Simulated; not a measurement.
K3I2 at 9 levels of theory: results, times and hardware

K3I2 has 5 atoms, and is taken here with a charge of +1 and with spin multiplicity 1. A run at the CCSD(T)/def2-SVP level (124 basis functions) took 30 s, on 4 threads of an Intel Xeon at 2.5 GHz, building on an earlier run.

Neighbour distances: K–I 3.23 to 3.50 Å, K–K 4.62 Å. Single points, computed with an electronic-structure code. Settings: no search from other starts. Each one ran with 4 threads of an Intel Xeon at 2.5 GHz.

Method     Basis                      Energy (hartree)  Correlation energy (hartree)  HOMO–LUMO gap (eV)  Wall time  Notes
PBE-D4     def2-TZVP (199 functions)  −2394.59840       –                             2.57                8.1 s      core potential; started from an earlier run; also forces
r²SCAN-D4  def2-TZVP (199 functions)  −2395.41314       –                             3.61                13 s       core potential; started from an earlier run
HF         STO-3G (93 functions)      −15480.90596      –                             8.25                2.3 s
B3LYP-D4   def2-TZVP (199 functions)  −2395.52229       –                             3.60                11 s       core potential; started from an earlier run
HSE06-D4   def2-TZVP (199 functions)  −2394.77573       –                             3.48                10 s       core potential; started from an earlier run
PBE0-D4    def2-TZVP (199 functions)  −2394.80365       –                             4.16                12 s       core potential; started from an earlier run
B2PLYP     def2-TZVP (199 functions)  −2394.50477       –                             –                   18 s       23 frozen orbitals; core potential; started from an earlier run
MP2        def2-TZVP (199 functions)  −2392.39886       −1.47632                      –                   9.0 s      23 frozen orbitals; core potential; started from an earlier run
CCSD(T)    def2-SVP (124 functions)   −2391.09727       −0.41423                      –                   30 s       23 frozen orbitals; core potential; started from an earlier run

No ratio to PBE-D4/def2-TZVP is drawn for the higher levels, since the runs differ in settings.

The CCSD(T)/def2-SVP run was launched with:
    dft run in.yaml --threads 4 --pin off --events-out ev --progress --plain --max-ram 4787MiB

Each time is the wall time of a single run on a shared host, where other jobs can slow it. The times of the program are those of a development build of December 2026. The results hold for the settings shown, and need not be converged.
